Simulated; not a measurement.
# CH6SeSi2: results and run times by method

CH6SeSi2 has 10 atoms, and is taken here as neutral and with spin multiplicity 1. A run at the CCSD(T)/def2-TZVPP level (247 basis functions) needed 1.7 min, on 4 threads of an AMD EPYC 7B13 (Zen 3). Every run below took under five minutes.

Neighbour distances include: Si–Se 2.29 Å, Si–Si 2.76 Å, Si–C 1.88 Å, Si–H 1.49 Å. Single points, run with an electronic-structure code. Each run used 4 threads of an AMD EPYC 7B13 (Zen 3).

| Method | Basis | Energy (hartree) | Correlation energy (hartree) | HOMO–LUMO gap (eV) | Dipole (D) | Wall time | Notes |
| --- | --- | --- | --- | --- | --- | --- | --- |
| BLYP-D4 | def2-TZVPP (247 functions) | −3022.36149 | – | 4.41 | – | 2.0 s |  |
| revPBE-D4 | def2-TZVPP (247 functions) | −3022.04019 | – | 4.50 | – | 1.9 s |  |
| B97M-V | def2-TZVPP (247 functions) | −3021.76423 | – | 5.02 | – | 7.5 s |  |
| r²SCAN-D4 | def2-TZVPP (247 functions) | −3022.26157 | – | 5.03 | 2.02 | 4.3 s | also forces |
| HSE06-D4 | def2-TZVPP (247 functions) | −3021.76631 | – | 5.58 | – | 3.6 s |  |
| LC-ωPBE | def2-TZVPP (247 functions) | −3021.81189 | – | 10.99 | – | 2.7 s |  |
| PBE0-D4 | def2-TZVPP (247 functions) | −3021.77974 | – | 6.34 | – | 3.0 s |  |
| B2PLYP | def2-TZVPP (247 functions) | −3021.68376 | – | – | – | 4.9 s | 20 frozen orbitals |
| MP2 | def2-QZVPP (466 functions) | −3020.25465 | −1.01978 | – | – | 20 s | 20 frozen orbitals |
| RPA@PBE | def2-TZVPP (247 functions) | −3020.27078 | −1.16276 | – | – | 4.4 s | 20 frozen orbitals |
| CCSD(T) | def2-TZVPP (247 functions) | −3019.92779 | −0.75971 | – | – | 1.7 min | 20 frozen orbitals |

At the same numerical settings on the same kind of machine, B2PLYP/def2-TZVPP took about 2.4 times as long as BLYP-D4/def2-TZVPP, RPA@PBE/def2-TZVPP about 2.2 times and CCSD(T)/def2-TZVPP about 52 times. No ratio to BLYP-D4/def2-TZVPP is drawn for r²SCAN-D4/def2-TZVPP or MP2/def2-QZVPP, since the runs differ in settings.

The CCSD(T)/def2-TZVPP run was launched with `dft run in.yaml --threads 4 --pin off --events-out ev --progress --plain --max-ram 10444MiB`.

Times are wall-clock times, each measured once on a shared host, where other jobs can slow it. The program was a development build of December 2026, and later builds may differ in speed. Unless noted, its times include a search for a lower state from other starts. Results belong to these settings; their convergence is not shown here.
